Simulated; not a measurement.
# Timings for C34H20: PBE, PBE0 and more

C34H20 has 54 atoms, and is taken here with a charge of −1 and with spin multiplicity 2. A run at the PBE0-D4/def2-TZVP level (1174 basis functions) needed 19 s, on one NVIDIA H100 GPU and 4 threads of an AMD EPYC 7R13 (Zen 3). Every run below took under a minute.

Neighbour distances: C–C 1.38 to 1.47 Å, C–H 1.10 Å. Single points, run with an electronic-structure code. Settings: def2-TZVP (1174 functions); unrestricted; no search from other starts; density fitting. Each run used one NVIDIA H100 GPU and 4 threads of an AMD EPYC 7R13 (Zen 3).

| Method | Energy (hartree) | Wall time | Notes |
| --- | --- | --- | --- |
| PBE-D4 | −1306.65861 | 11 s | started from an earlier run |
| r²SCAN-D4 | −1307.52489 | 22 s | started from an earlier run |
| PBE0-D4 | −1306.74034 | 19 s |  |

No ratio to PBE-D4 is drawn for r²SCAN-D4 or PBE0-D4, because of different settings or a start from an earlier run.

The PBE0-D4 run was launched with `dft run in.yaml --threads 4 --pin off --events-out ev --progress --plain --max-ram 46080MiB --backend cuda --devices 0, --max-vram 37GiB`.

Each time is the wall time of a single run on a shared host, where other jobs can slow it. Other jobs may have used the GPU too. The times of the program are those of a development build of December 2026. The results hold for the settings shown, and need not be converged.
